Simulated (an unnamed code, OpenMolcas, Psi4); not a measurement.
# Be2S2 at 13 levels of theory: results, times and hardware

Be2S2 has 4 atoms, and is taken here as neutral and with spin multiplicity 1. A run at the CCSD(T)/def2-TZVPP level (122 basis functions) took 1.5 s in the unnamed code, on 4 threads of an Arm Neoverse V2, building on an earlier run.

Neighbour distances: Be–S 1.92 Å, Be–Be 1.95 Å. Single points, run with the unnamed code. Settings: no search from other starts. Each run used 4 threads of an Arm Neoverse V2.

| Method | Basis | Energy (hartree) | Correlation energy (hartree) | HOMO–LUMO gap (eV) | Wall time | Notes |
| --- | --- | --- | --- | --- | --- | --- |
| LDA | def2-TZVP (112 functions) | −822.88202 | – | 2.15 | 0.40 s | started from an earlier run |
| PBE-D4 | def2-TZVP (112 functions) | −825.62426 | – | 2.23 | 0.65 s | started from an earlier run |
| r²SCAN-D4 | def2-TZVP (112 functions) | −825.95461 | – | 2.86 | 1.6 s | started from an earlier run; also forces |
| HF | 6-31G (44 functions) | −824.36743 | – | 9.33 | 0.15 s |  |
| HSE06-D4 | def2-TZVP (112 functions) | −825.68224 | – | 3.32 | 0.80 s | started from an earlier run |
| LC-ωPBE | def2-TZVP (112 functions) | −825.74606 | – | 8.57 | 0.80 s | started from an earlier run |
| ωB97M-V | def2-TZVP (112 functions) | −825.97431 | – | 7.63 | 2.5 s | started from an earlier run |
| B2PLYP | def2-TZVP (112 functions) | −825.74691 | – | – | 1.4 s | 10 frozen orbitals; started from an earlier run |
| MP2 | def2-TZVP (112 functions) | −824.94548 | −0.45919 | – | 0.45 s | 10 frozen orbitals; started from an earlier run |
| RPA@PBE | def2-TZVP (112 functions) | −825.24056 | −0.78826 | – | 1.1 s | 10 frozen orbitals; started from an earlier run |
| CCSD(T) | def2-TZVPP (122 functions) | −825.00963 | −0.52329 | – | 1.5 s | 10 frozen orbitals; started from an earlier run |

No ratio to PBE-D4/def2-TZVP is drawn for the higher levels, because of different settings or a start from an earlier run.

Another geometry was used too. Neighbour distances: Be–S 1.97 to 1.98 Å, Be–Be 1.99 Å. Single points, run with OpenMolcas 26.06. Each run used 1 thread of an Intel Xeon Platinum 8259CL (Cascade Lake).

| Method | Basis | Energy (hartree) | Correlation energy (hartree) | HOMO–LUMO gap (eV) | Notes |
| --- | --- | --- | --- | --- | --- |
| PBE | def2-SVPD (78 functions) | −825.31635 | – | 2.17 | also forces |
| HF | def2-SVP (54 functions) | −824.16548 | – | 8.94 | also forces |
| PBE0 | def2-SVP (54 functions) | −825.37940 | – | 3.88 | also forces |
| CCSD(T) | 6-31+G* (80 functions) | −824.79320 | −0.36117 | – | 10 frozen orbitals; Cholesky decomposition |

The geometry is the same as just above. Single points, run with Psi4 1.11.

| Method | Basis | Energy (hartree) | HOMO–LUMO gap (eV) | Hardware | Notes |
| --- | --- | --- | --- | --- | --- |
| PBE0 | def2-TZVP (112 functions) | −825.69336 | 4.01 | 1 thread, AMD EPYC 9R45 (Zen 5) | also forces |
| B2PLYP | def2-SVPD (78 functions) | −825.40013 | – | 1 thread, Intel Xeon at 2.5 GHz (Skylake/Cascade Lake) | 10 frozen orbitals; density fitting for correlation |

The CCSD(T)/def2-TZVPP run was launched with `dft run in.yaml --threads 4 --pin off --events-out ev --progress --plain --max-ram 3916MiB`.

Each time is the wall time of a single run on a shared host, where other jobs can slow it. The times of the unnamed code are those of a development build of December 2026. Results belong to these settings; their convergence is not shown here.
